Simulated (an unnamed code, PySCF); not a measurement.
# The cost of calculations on SiNH3OF2

SiNH3OF2 has 8 atoms, and is taken here as neutral and with spin multiplicity 1. A run at the CCSD(T)/def2-TZVPP level (208 basis functions) took 2.5 s in the unnamed code, on one NVIDIA H100 GPU and 4 threads of an AMD EPYC 7R13 (Zen 3).

Neighbour distances include: Si–F 1.58 to 1.59 Å, Si–O 1.62 Å, Si–N 1.67 Å, O–H 0.96 Å. The geometry need not be a minimum. Single points, run with the unnamed code.

| Method | Basis | Energy (hartree) | Correlation energy (hartree) | HOMO–LUMO gap (eV) | Wall time | Hardware | Notes |
| --- | --- | --- | --- | --- | --- | --- | --- |
| LDA | def2-TZVPP (208 functions) | −617.95083 | – | – | 0.65 s | 4 threads, AMD EPYC 7R13 (Zen 3) |  |
| PBE-D4 | def2-TZVPP (208 functions) | −620.87786 | – | – | 0.95 s | 4 threads, AMD EPYC 7R13 (Zen 3) |  |
| B97M-V | def2-TZVPP (208 functions) | −621.18447 | – | – | 3.2 s | 4 threads, AMD EPYC 7R13 (Zen 3) |  |
| r²SCAN-D4 | def2-TZVPP (208 functions) | −621.19398 | – | – | 1.7 s | 4 threads, AMD EPYC 7R13 (Zen 3) |  |
| B3LYP-D4 | def2-TZVPP (208 functions) | −621.39280 | – | – | 1.4 s | 4 threads, AMD EPYC 7R13 (Zen 3) |  |
| PBE0-D4 | def2-TZVPP (208 functions) | −620.91049 | – | 8.80 | 1.4 s | 4 threads, AMD EPYC 7R13 (Zen 3) |  |
| ωB97M-V | def2-TZVPP (208 functions) | −621.26049 | – | – | 4.1 s | 4 threads, AMD EPYC 7R13 (Zen 3) |  |
| B2PLYP | def2-TZVPP (208 functions) | −621.05608 | – | – | 3.4 s | 4 threads, AMD EPYC 7R13 (Zen 3) | 9 frozen orbitals |
| MP2 | def2-QZVPP (388 functions) | −620.47040 | −1.15750 | – | 1.7 s | 1 × NVIDIA H100 + 4 threads, AMD EPYC 7R13 (Zen 3) | 9 frozen orbitals |
| RPA@PBE | def2-TZVPP (208 functions) | −620.83838 | −1.61179 | – | 2.8 s | 4 threads, AMD EPYC 7R13 (Zen 3) | 9 frozen orbitals |
| CCSD(T) | def2-TZVPP (208 functions) | −620.39576 | −1.10909 | – | 2.5 s | 1 × NVIDIA H100 + 4 threads, AMD EPYC 7R13 (Zen 3) | 9 frozen orbitals |

At the same numerical settings on the same kind of machine, ωB97M-V/def2-TZVPP took about 1.3 times as long as B97M-V/def2-TZVPP. No ratio to B97M-V/def2-TZVPP is drawn for some of the others, because of different hardware or settings or possibly different loads on the hosts.

Another geometry was used too. Neighbour distances include: Si–F 1.58 Å, Si–O 1.62 Å, Si–N 1.69 Å, O–H 0.96 Å. Single points, computed with PySCF 2.14.0.

| Method | Basis | Energy (hartree) | Correlation energy (hartree) | HOMO–LUMO gap (eV) | Dipole (D) | Notes |
| --- | --- | --- | --- | --- | --- | --- |
| PBE | 6-311G** (116 functions) | −620.78941 | – | 6.43 | 3.38 | also forces |
| HF | def2-SVP (89 functions) | −618.73576 | – | 16.30 | 3.61 | also forces |
| PBE0 | def2-SVP (89 functions) | −620.36424 | – | 9.19 | 3.38 | also forces |
| B2PLYP | 6-31+G* (100 functions) | −620.77068 | – | – | – | 9 frozen orbitals |
| MP2 | ANO-RCC-VDZP (89 functions) | −620.93846 | −0.85082 | – | – | 9 frozen orbitals; sfX2C |

Neighbour distances at the start include: Si–F 1.58 to 1.59 Å, Si–O 1.61 Å, Si–N 1.69 Å, O–H 0.96 Å. Geometry optimisation, computed with the unnamed code. Settings: def2-TZVP (179 functions). PBE0-D4 took 18 s on one NVIDIA H100 GPU and 5 threads of an AMD EPYC 7R13 (Zen 3). Result: energy −620.90700 hartree, dipole 1.69 D.

The CCSD(T)/def2-TZVPP run was launched with `dft run in.yaml --threads 4 --pin off --events-out ev --progress --plain --max-ram 46080MiB --backend cuda --devices 0, --max-vram 37GiB`.

Each time is the wall time of a single run on a shared host, where other jobs can slow it. Other jobs may have used the GPU too. The unnamed code was a development build of December 2026, and later builds may differ in speed. Unless noted, its times include a search for a lower state from other starts. Results belong to these settings; their convergence is not shown here.
